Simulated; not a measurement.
# KTl3In3: results and run times by method

The system is a periodic cell of composition KTl3In3. A run at the r²SCAN level (7 atoms, 6×6×4 k mesh) needed 4.8 min, on 1 thread of an Intel Xeon 6975P-C (Granite Rapids). Every run below took under five minutes.

Cell: 7 atoms, edges of 5.016, 5.042 and 9.679 Å, angles of 90°, 105.4° and 90°, 33.71 Å³ per atom. Single points with forces, stress, bands on a path, DOS, Bader charges, populations and fields on a grid, run with an electronic-structure code. Settings: a 6×6×4 k mesh; no spin polarisation. Each run used 1 thread of an Intel Xeon 6975P-C (Granite Rapids).
- PBE (plane waves to 420 eV with PAW): 2.9 min; no gap, pressure 0.0 GPa, largest force 0.008 eV/Å
- r²SCAN (plane waves to 500 eV with PAW): 4.8 min; no gap, pressure −1.2 GPa, largest force 0.129 eV/Å

No cost ratio is given, since the runs differ in settings.

The r²SCAN run was launched with `dft run input.yaml --threads 1 --pin off --max-ram 2560MiB --backend cpu --events-out ev --progress --plain --runs-dir out`.

Times are wall-clock times, each measured once on a shared host, where other jobs can slow it. The program was a development build of December 2026, and later builds may differ in speed. Results belong to these settings; their convergence is not shown here.
